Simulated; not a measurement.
# What PBE and CCSD(T) cost for Al2NH5O4

Al2NH5O4 has 12 atoms, and is taken here with a charge of +1 and with spin multiplicity 2. A run at the CCSD(T)/def2-SVP level (131 basis functions) finished in 6.5 s, on one NVIDIA H100 GPU and 2 threads of an AMD EPYC 7R13 (Zen 3), building on an earlier run. Every run below took under a minute.

Neighbour distances include: Al–Al 2.69 Å, Al–O 1.68 to 1.98 Å, Al–N 1.74 to 1.87 Å, O–H 0.96 Å. Single points, computed with an electronic-structure code. Settings: unrestricted; no search from other starts.
- PBE-D4 (def2-TZVP, 259 functions; started from an earlier run): 9.5 s on 2 threads of an AMD EPYC 7R13 (Zen 3); energy −843.04748 hartree
- PBE0-D4 (def2-TZVP, 259 functions): 35 s on 2 threads of an AMD EPYC 7R13 (Zen 3); energy −843.07564 hartree
- CCSD(T) (def2-SVP, 131 functions; 15 frozen orbitals; started from an earlier run): 6.5 s on one NVIDIA H100 GPU and 2 threads of an AMD EPYC 7R13 (Zen 3); energy −841.29277 hartree, correlation energy −1.05482 hartree

No ratio to PBE-D4/def2-TZVP is drawn for PBE0-D4/def2-TZVP or CCSD(T)/def2-SVP, since the runs differ in hardware or settings.

The CCSD(T)/def2-SVP run was launched with `dft run in.yaml --threads 2 --pin off --events-out ev --progress --plain --max-ram 32768MiB --backend cuda --devices 0, --max-vram 18GiB`.

Times are wall-clock times, each measured once on a host shared with other jobs, which makes it rough. Other jobs may have used the GPU too. The times of the program are those of a development build of December 2026. Results belong to these settings; their convergence is not shown here.
